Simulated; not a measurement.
C3H8BrClSi: results and run times by method

C3H8BrClSi (SMILES ClCCC[SiH2]Br) has 14 atoms, and is taken here as neutral and with spin multiplicity 1. A run at the CCSD(T)/def2-SVP level (150 basis functions) needed 39 s, on 4 threads of an Arm Neoverse V1. Every run below took under a minute.

Neighbour distances include: Si–Br 2.25 Å, C–Cl 1.81 Å, Si–C 1.88 Å, C–C 1.52 to 1.53 Å. Single points, computed with an electronic-structure code. Each one ran with 4 threads of an Arm Neoverse V1.

Method   Basis                       Energy (hartree)  Correlation energy (hartree)  Wall time  Notes
MP2      def2-TZVPP (337 functions)  −3440.34840       −1.11300                      12 s       22 frozen orbitals
CCSD(T)  def2-SVP (150 functions)    −3439.51464       −0.98537                      39 s       22 frozen orbitals

No ratio is drawn from the two times, since the runs differ in settings.

Another geometry was used too. Neighbour distances include: Si–Br 2.23 Å, C–Cl 1.79 Å, Si–C 1.90 Å, C–C 1.52 to 1.53 Å. Single point, run with an electronic-structure code. Settings: def2-SVP (150 functions); no search from other starts. r²SCAN-D4 took 3.0 s on 4 threads of an Arm Neoverse V1. Result: energy −3442.26587 hartree.

The CCSD(T)/def2-SVP run was launched with:
    dft run input.yaml --threads 4 --pin off --max-ram 7830MiB --events-out events.jsonl --progress --plain --runs-dir runs

Each time is the wall time of a single run on a host shared with other jobs, which makes it rough. The program was a development build of December 2026, and later builds may differ in speed. Unless noted, its times include a search for a lower state from other starts. Results belong to these settings; their convergence is not shown here.
